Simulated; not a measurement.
# The cost of calculations on Ta3Cu

The system is a crystal of composition Ta3Cu. A run at the r²SCAN level (8 atoms, 12×12×2 k mesh) finished in 43 s, on 1 thread of an Intel Xeon 6975P-C (Granite Rapids). Every run below took under a minute.

Cell: 8 atoms, space group Cmme, edges of 2.821, 2.821 and 17.588 Å, angles of 90°, 90° and 105.1°, 16.89 Å³ per atom. Single points with forces and stress, computed with an electronic-structure code. Settings: no spin polarisation. Hardware for each run: 1 thread of an Intel Xeon 6975P-C (Granite Rapids).
- PBE (plane waves to 420 eV with PAW; 8×8×2 mesh): 10 s; no gap, pressure −0.2 GPa, largest force 0.038 eV/Å
- r²SCAN (plane waves to 500 eV with PAW; 12×12×2 mesh): 43 s; no gap, pressure −3.1 GPa, largest force 0.070 eV/Å

No cost ratio is given, since the runs differ in settings.

The r²SCAN run was launched with `dft run input.yaml --threads 1 --pin off --max-ram 2560MiB --backend cpu --events-out ev --progress --plain --runs-dir out`.

Times are wall-clock times, each measured once on a shared host, where other jobs can slow it. The program was a development build of December 2026, and later builds may differ in speed. Results belong to these settings; their convergence is not shown here.
